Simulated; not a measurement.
How long does CCSD(T) take for C3H7FS?

C3H7FS (SMILES CSC(C)F) has 12 atoms, and is taken here as neutral and with spin multiplicity 1. A run at the CCSD(T)/def2-TZVPP level (264 basis functions) needed 2.6 min, on 4 threads of an Arm Neoverse V2. Every run below took under five minutes.

Neighbour distances: C–S 1.80 Å, C–F 1.39 Å, C–C 1.51 Å, C–H 1.09 Å. Single points, computed with an electronic-structure code. Each one ran with 4 threads of an Arm Neoverse V2.

Method     Basis                       Energy (hartree)  Correlation energy (hartree)  HOMO–LUMO gap (eV)  Dipole (D)  Wall time  Notes
PBE-D4     def2-TZVPP (264 functions)  −616.24407        –                             5.36                1.80        2.2 s      also forces
r²SCAN-D4  def2-TZVPP (264 functions)  −616.52749        –                             5.99                1.90        4.2 s      also forces
B3LYP-D4   def2-TZVPP (264 functions)  −616.70595        –                             7.02                1.87        4.1 s      also forces
PBE0-D4    def2-TZVPP (264 functions)  −616.29508        –                             7.56                –           2.6 s
ωB97X-V    def2-TZVPP (264 functions)  −616.54244        –                             11.98               –           7.0 s
B2PLYP     def2-TZVPP (264 functions)  −616.37214        –                             –                   –           4.9 s      9 frozen orbitals
MP2        def2-QZVPP (508 functions)  −615.79079        −1.02516                      –                   –           21 s       9 frozen orbitals
CCSD(T)    def2-TZVPP (264 functions)  −615.78251        −1.03821                      –                   –           2.6 min    9 frozen orbitals

At the same numerical settings on the same kind of machine, r²SCAN-D4/def2-TZVPP took about 1.9 times as long as PBE-D4/def2-TZVPP, and B3LYP-D4/def2-TZVPP about 1.8 times. No ratio to PBE-D4/def2-TZVPP is drawn for the other higher levels, since the runs differ in settings.

The CCSD(T)/def2-TZVPP run was launched with:
    dft run in.yaml --threads 4 --pin off --events-out ev --progress --plain --max-ram 10444MiB

Times are wall-clock times, each measured once on a shared host, where other jobs can slow it. The times of the program are those of a development build of December 2026. Unless noted, its times include a search for a lower state from other starts. The results hold for the settings shown, and need not be converged.
